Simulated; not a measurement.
# NiP2H8 at 11 levels of theory: results, times and hardware

NiP2H8 has 11 atoms, and is taken here as neutral and with spin multiplicity 1. A run at the CCSD(T)/def2-TZVP level (167 basis functions) needed 26 s, on 2 threads of an Intel Xeon 6975P-C (Granite Rapids), building on an earlier run.

Neighbour distances: Ni–P 2.09 Å, Ni–H 1.51 to 1.53 Å, P–H 1.44 Å. Single points, computed with an electronic-structure code. Settings: def2-TZVP (167 functions); no search from other starts; started from an earlier run. Each run used 2 threads of an Intel Xeon 6975P-C (Granite Rapids).

| Method | Energy (hartree) | Correlation energy (hartree) | HOMO–LUMO gap (eV) | Wall time | Notes |
| --- | --- | --- | --- | --- | --- |
| BLYP-D4 | −2195.95762 | – | 2.93 | 1.5 s |  |
| revPBE-D4 | −2195.67777 | – | 2.94 | 1.5 s |  |
| B97M-V | −2195.35788 | – | 3.25 | 6.5 s |  |
| r²SCAN-D4 | −2195.80289 | – | 3.28 | 2.6 s |  |
| HF | −2192.83920 | – | 11.94 | 1.6 s |  |
| B3LYP-D4 | −2195.95893 | – | 5.19 | 2.2 s |  |
| HSE06-D4 | −2195.32434 | – | 5.02 | 2.4 s |  |
| PBE0-D4 | −2195.34493 | – | 5.81 | 2.2 s |  |
| B2PLYP | −2195.38006 | – | – | 3.8 s | 15 frozen orbitals |
| RPA@PBE | −2194.35465 | −1.64576 | – | 3.2 s | 15 frozen orbitals |
| CCSD(T) | −2193.95943 | −1.12022 | – | 26 s | 15 frozen orbitals |

No ratio to BLYP-D4 is drawn for the higher levels, because of a start from an earlier run. The T1 diagnostic reaches 0.050, so coupled cluster is less dependable here than usual.

The CCSD(T) run was launched with `dft run in.yaml --threads 2 --pin off --events-out ev --progress --plain --max-ram 4352MiB`.

Each time is the wall time of a single run on a host shared with other jobs, which makes it rough. The program was a development build of December 2026, and later builds may differ in speed. Results belong to these settings; their convergence is not shown here.
